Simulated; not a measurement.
# How long does HSE06 take for BaZnTe2?

The system is a crystal of composition BaZnTe2. A run at the HSE06 level (4 atoms, 4×4×4 k mesh) took 2.7 min, on 2 threads of an Intel Xeon 6975P-C (Granite Rapids).

Cell: 4 atoms, space group P4/mmm, edges of 4.674, 4.674 and 6.635 Å, angles of 90°, 36.24 Å³ per atom. Single points with forces and stress, computed with an electronic-structure code. Settings: no spin polarisation.

| Method | Basis | k mesh | Gap (eV) | Pressure (GPa) | Wall time | Hardware | Notes |
| --- | --- | --- | --- | --- | --- | --- | --- |
| PBE | PAW, 420 eV | 6×6×4 | none | 0.5 | 4.9 s | 2 threads, Intel Xeon 6975P-C (Granite Rapids) | also bands on a path |
| r²SCAN | PAW, 500 eV | 4×4×4 | none | 0.1 | 4.4 s | 4 threads, Arm Neoverse V1 |  |
| HSE06 | PAW, 420 eV | 4×4×4 | none | −0.2 | 2.7 min | 2 threads, Intel Xeon 6975P-C (Granite Rapids) | also bands on a path and fields on a grid |

No ratio to PBE is drawn for r²SCAN or HSE06, since the runs differ in hardware or settings.

Starting cell: 4 atoms, space group P4/mmm, edges of 4.699, 4.699 and 6.673 Å, angles of 90°, 36.83 Å³ per atom. Relaxation of cell and atoms, computed with an electronic-structure code. Settings: plane waves to 500 eV with PAW; a 6×6×4 k mesh; no spin polarisation. r²SCAN took 17 s on 2 threads of an Intel Xeon 6975P-C (Granite Rapids). Result: relaxed volume 36.24 Å³/atom, no gap.

The HSE06 run was launched with `dft run input.yaml --threads 2 --pin off --max-ram 2211MiB --backend cpu --events-out ev --progress --plain --runs-dir out`.

Each time is the wall time of a single run on a shared host, where other jobs can slow it. The program was a development build of December 2026, and later builds may differ in speed. The results hold for the settings shown, and need not be converged.
